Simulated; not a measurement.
The cost of calculations on CH7GeNSi

CH7GeNSi (SMILES N[CH]1[SiH2][GeH2]1) has 11 atoms, and is taken here as neutral and with spin multiplicity 1. A run at the CCSD(T)/def2-TZVPP level (250 basis functions) needed 47 s, on 4 threads of an AMD EPYC 9R45 (Zen 5). Every run below took under a minute.

Neighbour distances include: Ge–Si 2.30 Å, Ge–C 2.02 Å, Si–C 1.90 Å, C–N 1.44 Å. Single points, run with an electronic-structure code. Each run used 4 threads of an AMD EPYC 9R45 (Zen 5).

Method     Basis                       Energy (hartree)  Correlation energy (hartree)  HOMO–LUMO gap (eV)  Dipole (D)  Wall time  Notes
PBE-D4     def2-TZVPP (250 functions)  −2462.97196       –                             3.95                1.46        1.1 s      also forces
r²SCAN-D4  def2-TZVPP (250 functions)  −2463.46385       –                             4.45                1.47        1.8 s      also forces
B3LYP-D4   def2-TZVPP (250 functions)  −2463.63911       –                             5.46                1.37        2.0 s      also forces
PBE0-D4    def2-TZVPP (250 functions)  −2463.06408       –                             5.88                –           1.3 s
ωB97X-V    def2-TZVPP (250 functions)  −2463.28802       –                             10.04               –           2.9 s
B2PLYP     def2-TZVPP (250 functions)  −2462.97599       –                             –                   –           2.2 s      16 frozen orbitals
MP2        def2-QZVPP (483 functions)  −2461.79436       −1.06898                      –                   –           9.5 s      16 frozen orbitals
CCSD(T)    def2-TZVPP (250 functions)  −2461.51158       −0.84137                      –                   –           47 s       16 frozen orbitals

With matching settings and hardware, r²SCAN-D4/def2-TZVPP took about 1.6 times as long as PBE-D4/def2-TZVPP, and B3LYP-D4/def2-TZVPP about 1.9 times. No ratio to PBE-D4/def2-TZVPP is drawn for the other higher levels, since the runs differ in settings.

The CCSD(T)/def2-TZVPP run was launched with:
    dft run in.yaml --threads 4 --pin off --events-out ev --progress --plain --max-ram 10444MiB

Times are wall-clock times, each measured once on a host shared with other jobs, which makes it rough. The times of the program are those of a development build of December 2026. Unless noted, its times include a search for a lower state from other starts. Results belong to these settings; their convergence is not shown here.
